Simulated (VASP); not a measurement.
The cost of calculations on MnF2

The system is a crystal of composition MnF2. A run at the r²SCAN+U level (3 atoms, 6×6×6 k mesh) needed 2.2 min in VASP, with 1 MPI rank on an AMD EPYC 7R13 (Zen 3). Every run below took under five minutes.

Cell: 3 atoms, space group Fm-3m, edges of 3.661 Å, angles of 60°, 11.56 Å³ per atom. Single points with populations, run with VASP 6.6.1. Settings: spin-polarised.

Method    Basis                   k mesh  Gap (eV)  Pressure (GPa)  Net moment (μB)  Wall time  Hardware                           Notes
LDA+U     PAW (F, Mn_pv), 600 eV  6×6×6   3.01      −6.4            5.00             32 s       1 MPI rank, AMD EPYC 7R13 (Zen 3)  U = 4 eV on Mn
PBE       PAW (F, Mn_pv), 600 eV  9×9×9   1.94      3.4             5.00             81 s       1 MPI rank, AMD EPYC 7R43 (Zen 3)  also fields on a grid
r²SCAN+U  PAW (F, Mn_pv), 520 eV  6×6×6   3.72      −0.2            5.00             2.2 min    1 MPI rank, AMD EPYC 7R13 (Zen 3)  U = 3 eV on Mn; also fields on a grid

No ratio to PBE is drawn for r²SCAN+U, since the runs differ in hardware and settings. The time of r²SCAN+U includes a first step with PBE, which took 44 s. A busy host probably lengthened the run of PBE.

Each step of the r²SCAN+U run was launched with:
    mpirun -np 1 vasp_std > vasp.out

Times are wall-clock times, each measured once on a host shared with other jobs, which makes it rough. Gaps are read on the k mesh, which can miss the band edges. Results belong to these settings; their convergence is not shown here.
